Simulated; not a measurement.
# CKSn: results and run times by method

CKSn (SMILES [K][C]#[Sn+]) has 3 atoms, and is taken here with a charge of +1 and with spin multiplicity 1. A run at the CCSD(T)/def2-TZVPP level (114 basis functions) needed 2.0 min, on 1 thread of an Arm Neoverse N1. Every run below took under five minutes.

Neighbour distances: Sn–C 2.12 Å, K–C 2.82 Å. Single points, run with an electronic-structure code. Settings: core potential. Each run used 1 thread of an Arm Neoverse N1.
- PBE0 (def2-TZVPD, 129 functions; also forces): 24 s; energy −851.75730 hartree, HOMO–LUMO gap 1.61 eV
- CCSD(T) (def2-TZVPP, 114 functions; 10 frozen orbitals): 2.0 min; energy −850.67397 hartree, correlation energy −0.61514 hartree

No cost ratio is given, since the runs differ in settings.

Another geometry was used too. Neighbour distances: Sn–C 2.11 Å, K–C 2.82 Å. Single point, computed with an electronic-structure code. Settings: def2-SVP (64 functions); no search from other starts; core potential. r²SCAN-D4 took 28 s on 1 thread of an Arm Neoverse N1. Result: energy −851.86212 hartree.

The CCSD(T)/def2-TZVPP run was launched with `dft run input.yaml --threads 1 --pin off --max-ram 2610MiB --events-out events.jsonl --progress --plain --runs-dir runs`.

Times are wall-clock times, each measured once on a shared host, where other jobs can slow it. The program was a development build of December 2026, and later builds may differ in speed. Unless noted, its times include a search for a lower state from other starts. Results belong to these settings; their convergence is not shown here.
